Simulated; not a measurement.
# What PBE and CCSD(T) cost for CH3IN2

CH3IN2 (SMILES CI.N#N) has 7 atoms, and is taken here as neutral and with spin multiplicity 1. A run at the CCSD(T)/def2-TZVPPD level (221 basis functions) took 2.6 min, on 4 threads of an AMD EPYC 7R43 (Zen 3).

Neighbour distances: C–I 2.13 Å, N–N 1.09 Å, C–H 1.09 Å. No bond of normal length joins N2 and CH3I, which come within 2.78 Å. Single points, computed with an electronic-structure code. Settings: core potential. Each run used 4 threads of an AMD EPYC 7R43 (Zen 3).

| Method | Basis | Energy (hartree) | Correlation energy (hartree) | Wall time | Notes |
| --- | --- | --- | --- | --- | --- |
| BLYP-D4 | def2-TZVPPD (221 functions) | −447.12381 | – | 2.6 s |  |
| PBE-D4 | def2-TZVPPD (221 functions) | −447.01917 | – | 2.2 s |  |
| B97M-V | def2-TZVPPD (221 functions) | −447.17433 | – | 8.5 s |  |
| r²SCAN-D4 | def2-TZVPPD (221 functions) | −447.23689 | – | 3.8 s |  |
| B3LYP-D4 | def2-TZVPPD (221 functions) | −447.31500 | – | 3.2 s |  |
| HSE06-D4 | def2-TZVPPD (221 functions) | −447.03721 | – | 3.6 s |  |
| ωB97M-V | def2-TZVPPD (221 functions) | −447.14074 | – | 8.5 s |  |
| B2PLYP | def2-TZVPPD (221 functions) | −446.93251 | – | 7.0 s | 7 frozen orbitals |
| MP2 | def2-QZVPPD (379 functions) | −446.55017 | −1.26340 | 16 s | 7 frozen orbitals |
| CCSD(T) | def2-TZVPPD (221 functions) | −446.35952 | −1.08003 | 2.6 min | 7 frozen orbitals |

At the same numerical settings on the same kind of machine, ωB97M-V/def2-TZVPPD took about 3.9 times as long as PBE-D4/def2-TZVPPD, B2PLYP/def2-TZVPPD about 3.2 times and CCSD(T)/def2-TZVPPD about 73 times. No ratio to PBE-D4/def2-TZVPPD is drawn for MP2/def2-QZVPPD, since the runs differ in settings.

The CCSD(T)/def2-TZVPPD run was launched with `dft run in.yaml --threads 4 --pin off --events-out ev --progress --plain --max-ram 9574MiB`.

Each time is the wall time of a single run on a shared host, where other jobs can slow it. The times of the program are those of a development build of December 2026. Unless noted, its times include a search for a lower state from other starts. The results hold for the settings shown, and need not be converged.
